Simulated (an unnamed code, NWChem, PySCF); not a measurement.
# C2H5GeSi at 16 levels of theory: results, times and hardware

C2H5GeSi (SMILES [SiH2]C#[C][GeH3]) has 9 atoms, and is taken here as neutral and with spin multiplicity 2. A run at the CCSD(T)/def2-TZVPP level (222 basis functions) needed 3.2 min in the unnamed code, on 4 threads of an Intel Xeon Platinum 8488C (Sapphire Rapids).

Neighbour distances include: Ge–C 1.90 Å, Si–C 1.80 Å, C–C 1.22 Å, Ge–H 1.53 Å. Single points, computed with the unnamed code. Settings: unrestricted. Hardware for each run: 4 threads of an Intel Xeon Platinum 8488C (Sapphire Rapids).

| Method | Basis | Energy (hartree) | Correlation energy (hartree) | Dipole (D) | Wall time | Notes |
| --- | --- | --- | --- | --- | --- | --- |
| LDA | def2-TZVPP (222 functions) | −2440.56181 | – | – | 1.1 s |  |
| revPBE-D4 | def2-TZVPP (222 functions) | −2445.41837 | – | – | 2.0 s |  |
| B97M-V | def2-TZVPP (222 functions) | −2445.18276 | – | – | 6.0 s |  |
| r²SCAN-D4 | def2-TZVPP (222 functions) | −2445.55810 | – | 0.62 | 4.3 s | also forces |
| CAM-B3LYP-D4 | def2-TZVPP (222 functions) | −2445.72387 | – | – | 4.2 s |  |
| HSE06-D4 | def2-TZVPP (222 functions) | −2445.14735 | – | – | 3.6 s |  |
| PBE0-D4 | def2-TZVPP (222 functions) | −2445.15859 | – | – | 3.6 s |  |
| B2PLYP | def2-TZVPP (222 functions) | −2445.07991 | – | – | 5.5 s | 16 frozen orbitals |
| MP2 | def2-QZVPP (423 functions) | −2443.89053 | −0.94036 | – | 39 s | 16 frozen orbitals |
| RPA@PBE | def2-TZVPP (222 functions) | −2443.94721 | −1.11898 | – | 5.5 s | 16 frozen orbitals |
| CCSD(T) | def2-TZVPP (222 functions) | −2443.62079 | −0.72456 | – | 3.2 min | 16 frozen orbitals |

No ratio to LDA/def2-TZVPP is drawn for the higher levels, because of different settings or searches for a lower state.

Neighbour distances include: Ge–C 1.90 Å, Si–C 1.80 Å, C–C 1.22 Å, Ge–H 1.53 Å. Single points, run with PySCF 2.14.0. Settings: cc-pVDZ (98 functions); unrestricted. Hardware for each run: 1 thread of an Intel Xeon 6975P-C (Granite Rapids).

| Method | Energy (hartree) | Correlation energy (hartree) | Dipole (D) | Notes |
| --- | --- | --- | --- | --- |
| PBE | −2444.98670 | – | 0.64 |  |
| r²SCAN | −2445.48039 | – | 0.61 |  |
| B3LYP | −2445.63516 | – | 0.63 |  |
| B2PLYP | −2444.93975 | – | – | 16 frozen orbitals |
| CCSD(T) | −2443.33947 | −0.51557 | – | 16 frozen orbitals |

The geometry is the same as just above. Single points, run with NWChem 7.3.0. Settings: unrestricted. Hardware for each run: 1 thread of an Intel Xeon Platinum 8488C (Sapphire Rapids).

| Method | Basis | Energy (hartree) | Correlation energy (hartree) | Dipole (D) | Notes |
| --- | --- | --- | --- | --- | --- |
| HF | def2-SVP (103 functions) | −2442.44128 | – | 0.57 | also forces |
| PBE0 | def2-SVP (103 functions) | −2444.70340 | – | 0.59 | also forces |
| CCSD(T) | 3-21G (63 functions) | −2431.19443 | −0.32365 | – | 16 frozen orbitals |

No ratio to HF/def2-SVP is drawn for PBE0/def2-SVP or CCSD(T)/3-21G, since the runs differ in settings. ⟨S²⟩ of the unrestricted determinant reaches 0.91, against 0.75 for a pure spin state.

The CCSD(T)/def2-TZVPP run was launched with `dft run in.yaml --threads 4 --pin off --events-out ev --progress --plain --max-ram 10444MiB`.

Times are wall-clock times, each measured once on a shared host, where other jobs can slow it. The times of the unnamed code are those of a development build of December 2026. Unless noted, its times include a search for a lower state from other starts. Results belong to these settings; their convergence is not shown here.
